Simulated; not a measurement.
# CH3Cl2F2NW at 2 levels of theory: results, times and hardware

CH3Cl2F2NW has 10 atoms, and is taken here with a charge of −1 and with spin multiplicity 2. A run at the PBE0/def2-SVPD level (199 basis functions) needed 6.6 s, on 2 threads of an Intel Xeon 6975P-C (Granite Rapids). Every run below took under a minute.

Neighbour distances include: W–Cl 2.31 Å, W–F 1.87 Å, W–N 1.70 Å, C–N 1.41 Å. Single point, run with an electronic-structure code. Settings: def2-SVPD (199 functions); unrestricted; no search from other starts; core potential. PBE0 took 6.6 s on 2 threads of an Intel Xeon 6975P-C (Granite Rapids). Result: energy −1281.05267 hartree.

Another geometry was used too. Neighbour distances include: W–Cl 2.30 Å, W–F 1.87 Å, W–N 1.70 Å, C–N 1.41 Å. Single point, computed with an electronic-structure code. Settings: def2-TZVP (256 functions); unrestricted; core potential. PBEsol took 29 s on 4 threads of an Arm Neoverse V2. Result: energy −1279.25262 hartree.

The PBE0/def2-SVPD run was launched with `dft run input.yaml --threads 2 --pin off --max-ram 6090MiB --events-out events.jsonl --progress --plain --runs-dir runs`.

Times are wall-clock times, each measured once on a shared host, where other jobs can slow it. The program was a development build of December 2026, and later builds may differ in speed. Unless noted, its times include a search for a lower state from other starts. The results hold for the settings shown, and need not be converged.
